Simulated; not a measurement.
# The cost of calculations on C2H5NOZn

C2H5NOZn has 10 atoms, and is taken here with a charge of +1 and with spin multiplicity 2. A run at the CCSD(T)/def2-TZVPP level (258 basis functions) finished in 53 s, on one NVIDIA H100 GPU and 2 threads of an AMD EPYC 7R13 (Zen 3). Every run below took under five minutes.

Neighbour distances include: Zn–O 1.85 Å, Zn–C 1.98 Å, C–O 1.39 Å, C–N 1.45 to 1.49 Å. Single points, run with an electronic-structure code. Settings: unrestricted.

| Method | Basis | Energy (hartree) | Correlation energy (hartree) | Wall time | Hardware | Notes |
| --- | --- | --- | --- | --- | --- | --- |
| PBE-D4 | def2-TZVPP (258 functions) | −1987.81597 | – | 13 s | 2 threads, AMD EPYC 7R13 (Zen 3) |  |
| r²SCAN-D4 | def2-TZVPP (258 functions) | −1988.19277 | – | 25 s | 2 threads, AMD EPYC 7R13 (Zen 3) |  |
| B3LYP-D4 | def2-TZVPP (258 functions) | −1988.37381 | – | 25 s | 2 threads, AMD EPYC 7R13 (Zen 3) |  |
| PBE0-D4 | def2-TZVPP (258 functions) | −1987.83214 | – | 21 s | 2 threads, AMD EPYC 7R13 (Zen 3) |  |
| ωB97M-V | def2-TZVPP (258 functions) | −1988.13066 | – | 87 s | 2 threads, AMD EPYC 7R13 (Zen 3) |  |
| B2PLYP | def2-TZVPP (258 functions) | −1987.86420 | – | 27 s | 2 threads, AMD EPYC 7R13 (Zen 3) | 13 frozen orbitals |
| MP2 | def2-QZVPP (478 functions) | −1986.88398 | −1.32537 | 50 s | 1 × NVIDIA H100 + 2 threads, AMD EPYC 7R13 (Zen 3) | 13 frozen orbitals |
| CCSD(T) | def2-TZVPP (258 functions) | −1986.77885 | −1.27214 | 53 s | 1 × NVIDIA H100 + 2 threads, AMD EPYC 7R13 (Zen 3) | 13 frozen orbitals |

No ratio to PBE-D4/def2-TZVPP is drawn for the higher levels, because of different hardware or settings or searches for a lower state.

The CCSD(T)/def2-TZVPP run was launched with `dft run in.yaml --threads 2 --pin off --events-out ev --progress --plain --max-ram 32768MiB --backend cuda --devices 0, --max-vram 18GiB`.

Each time is the wall time of a single run on a host shared with other jobs, which makes it rough. Other jobs may have used the GPU too. The program was a development build of December 2026, and later builds may differ in speed. Unless noted, its times include a search for a lower state from other starts. The results hold for the settings shown, and need not be converged.
